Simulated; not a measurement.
# Timings for CH4Cl3InO: BLYP, CCSD(T) and more

CH4Cl3InO (SMILES C[OH+][In-]([Cl])([Cl])[Cl]) has 10 atoms, and is taken here as neutral and with spin multiplicity 1. A run at the CCSD(T)/def2-SVP level (128 basis functions) finished in 21 s, on 4 threads of an Arm Neoverse V1. Every run below took under a minute.

Neighbour distances include: In–Cl 2.31 to 2.33 Å, In–O 2.27 Å, C–O 1.43 Å, O–H 0.96 Å. Single points, run with an electronic-structure code. Settings: core potential. Each run used 4 threads of an Arm Neoverse V1.

| Method | Basis | Energy (hartree) | Correlation energy (hartree) | HOMO–LUMO gap (eV) | Dipole (D) | Wall time | Notes |
| --- | --- | --- | --- | --- | --- | --- | --- |
| BLYP-D4 | def2-TZVPP (294 functions) | −1686.66003 | – | 4.50 | – | 4.5 s |  |
| revPBE-D4 | def2-TZVPP (294 functions) | −1686.51035 | – | 4.68 | – | 4.2 s |  |
| B97M-V | def2-TZVPP (294 functions) | −1686.36255 | – | 5.30 | – | 22 s |  |
| r²SCAN-D4 | def2-TZVPP (294 functions) | −1686.66085 | – | 5.22 | 5.02 | 12 s | also forces |
| CAM-B3LYP-D4 | def2-TZVPP (294 functions) | −1686.72093 | – | 9.32 | – | 9.5 s |  |
| HSE06-D4 | def2-TZVPP (294 functions) | −1686.13144 | – | 6.19 | – | 9.0 s |  |
| PBE0-D4 | def2-TZVPP (294 functions) | −1686.16210 | – | 6.96 | – | 8.5 s |  |
| B2PLYP | def2-TZVPP (294 functions) | −1686.04824 | – | – | – | 13 s | 21 frozen orbitals |
| MP2 | def2-TZVPP (294 functions) | −1684.30977 | −1.26284 | – | – | 9.0 s | 21 frozen orbitals |
| RPA@PBE | def2-TZVPP (294 functions) | −1684.95021 | −1.98600 | – | – | 13 s | 21 frozen orbitals |
| CCSD(T) | def2-SVP (128 functions) | −1683.32193 | −0.89042 | – | – | 21 s | 21 frozen orbitals |

With matching settings and hardware, B2PLYP/def2-TZVPP took about 2.9 times as long as BLYP-D4/def2-TZVPP, MP2/def2-TZVPP about 2.0 times and RPA@PBE/def2-TZVPP about 2.9 times. No ratio to BLYP-D4/def2-TZVPP is drawn for r²SCAN-D4/def2-TZVPP or CCSD(T)/def2-SVP, since the runs differ in settings.

The CCSD(T)/def2-SVP run was launched with `dft run in.yaml --threads 4 --pin off --events-out ev --progress --plain --max-ram 11315MiB`.

Times are wall-clock times, each measured once on a shared host, where other jobs can slow it. The program was a development build of December 2026, and later builds may differ in speed. Unless noted, its times include a search for a lower state from other starts. Results belong to these settings; their convergence is not shown here.
